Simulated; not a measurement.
# How long does r²SCAN take for Ta3Si2?

The system is a crystal of composition Ta3Si2. A run at the r²SCAN level (10 atoms, 6×6×10 k mesh) finished in 2.3 min, on 1 thread of an Intel Xeon at 2.5 GHz (Skylake/Cascade Lake).

Cell: 10 atoms, space group P4/mbm, edges of 6.718, 6.718 and 3.515 Å, angles of 90°, 15.86 Å³ per atom. Single points with forces and stress, run with an electronic-structure code. Settings: a 6×6×10 k mesh; no spin polarisation. Hardware for each run: 1 thread of an Intel Xeon at 2.5 GHz (Skylake/Cascade Lake).

| Method | Basis | Gap (eV) | Pressure (GPa) | Largest force (eV/Å) | Wall time | Notes |
| --- | --- | --- | --- | --- | --- | --- |
| PBE | PAW, 420 eV | none | 0.0 | 0.013 | 8.6 min | also bands on a path, DOS, Bader charges, populations and fields on a grid |
| r²SCAN | PAW, 500 eV | none | −3.4 | 0.026 | 2.3 min |  |

No ratio is drawn from the two times, since the runs differ in settings.

The r²SCAN run was launched with `dft run input.yaml --threads 1 --pin off --max-ram 2560MiB --backend cpu --events-out ev --progress --plain --runs-dir out`.

Each time is the wall time of a single run on a host shared with other jobs, which makes it rough. The program was a development build of December 2026, and later builds may differ in speed. Results belong to these settings; their convergence is not shown here.
